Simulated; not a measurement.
# Al2NH4: results and run times by method

Al2NH4 has 7 atoms, and is taken here as neutral and with spin multiplicity 2. A run at the CCSD(T)/def2-TZVPP level (171 basis functions) needed 1.9 min, on 2 threads of an Intel Xeon Platinum 8259CL (Cascade Lake).

Neighbour distances: Al–Al 2.53 Å, Al–N 1.77 Å, Al–H 1.59 Å, N–H 1.01 Å. Single points, computed with an electronic-structure code. Settings: def2-TZVPP (171 functions); unrestricted. Each run used 2 threads of an Intel Xeon Platinum 8259CL (Cascade Lake).

| Method | Energy (hartree) | Correlation energy (hartree) | Wall time | Notes |
| --- | --- | --- | --- | --- |
| PBE-D4 | −541.69450 | – | 5.5 s |  |
| r²SCAN-D4 | −541.94877 | – | 11 s |  |
| B3LYP-D4 | −542.09219 | – | 7.5 s |  |
| PBE0-D4 | −541.74273 | – | 8.1 s |  |
| ωB97M-V | −541.96337 | – | 23 s |  |
| CCSD(T) | −541.04728 | −0.40275 | 1.9 min | 11 frozen orbitals |

No ratio to PBE-D4 is drawn for the higher levels, because of different settings or searches for a lower state.

The CCSD(T) run was launched with `dft run in.yaml --threads 2 --pin off --events-out ev --progress --plain --max-ram 4352MiB`.

Times are wall-clock times, each measured once on a host shared with other jobs, which makes it rough. The program was a development build of December 2026, and later builds may differ in speed. Unless noted, its times include a search for a lower state from other starts. Results belong to these settings; their convergence is not shown here.
